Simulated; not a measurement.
# What ωB97X and revPBE0 cost for C3H6BN

C3H6BN has 11 atoms, and is taken here with a charge of +1 and with spin multiplicity 2. A run at the revPBE0/aug-pcseg-2 level (368 basis functions) needed 15 s, on 2 threads of an Intel Xeon 6975P-C (Granite Rapids).

Neighbour distances include: C–N 1.32 Å, C–C 1.39 to 1.66 Å, B–C 1.61 Å, N–H 1.00 Å. Single points, computed with an electronic-structure code. Hardware for each run: 2 threads of an Intel Xeon 6975P-C (Granite Rapids).

| Method | Basis | Energy (hartree) | Wall time | Notes |
| --- | --- | --- | --- | --- |
| revPBE0 | aug-pcseg-2 (368 functions) | −197.10182 | 15 s | unrestricted; density fitting |
| ωB97X | 6-31++G** (126 functions) | −197.06157 | 18 s | restricted open-shell; also forces |
| PBE0-DH | def2-mTZVP (113 functions) | −196.97456 | 9.0 s | 5 frozen orbitals; unrestricted; scalar-relativistic; also forces |

No ratio to revPBE0/aug-pcseg-2 is drawn for PBE0-DH/def2-mTZVP, since the runs differ in settings.

The revPBE0/aug-pcseg-2 run was launched with `dft run in.yaml --threads 2 --pin off --events-out ev --progress --plain --max-ram 4352MiB`.

Each time is the wall time of a single run on a host shared with other jobs, which makes it rough. The times of the program are those of a development build of December 2026. Unless noted, its times include a search for a lower state from other starts. The results hold for the settings shown, and need not be converged.
